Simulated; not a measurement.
# What PBEsol and HSE06 cost for InAl15As16

The system is a periodic cell of composition InAl15As16. A run at the HSE06+SOC level (128 atoms, 1×1×1 k mesh) needed 23 min, on one NVIDIA GB200 GPU and 8 threads of an Arm Neoverse V2.

Cell: 128 atoms, space group P1, edges of 16.119 Å, angles of 60°, 23.13 Å³ per atom. Single point with forces, populations and analysis of states, run with an electronic-structure code. Settings: plane waves to 420 eV with PAW; a 1×1×1 k mesh; noncollinear spin. HSE06+SOC took 23 min on one NVIDIA GB200 GPU and 8 threads of an Arm Neoverse V2. Result: gap 1.97 eV, largest force 0.064 eV/Å.

Starting cell: 128 atoms, space group P1, edges of 16.119 Å, angles of 60°, 23.14 Å³ per atom. Relaxation of the atoms and part of the cell, computed with an electronic-structure code. Further output: populations. Settings: plane waves to 420 eV with PAW; a 1×1×1 shifted k mesh; no spin polarisation. PBEsol took 7.7 s on one NVIDIA GB200 GPU and 8 threads of an Arm Neoverse V2. Result: relaxed volume 23.13 Å³/atom, gap 1.87 eV.

The HSE06+SOC run was launched with `dft run in.yaml --threads 8 --pin off --max-ram 118750MiB --runs-dir r --events-out ev --progress --plain --backend cuda --devices 0, --max-vram 170GiB`.

Times are wall-clock times, each measured once on a shared host, where other jobs can slow it. Other jobs may have used the GPU too. The program was a development build of December 2026, and later builds may differ in speed. With spin, its times can include a search for a lower state. Gaps are read on the k mesh, which can miss the band edges. Results belong to these settings; their convergence is not shown here.
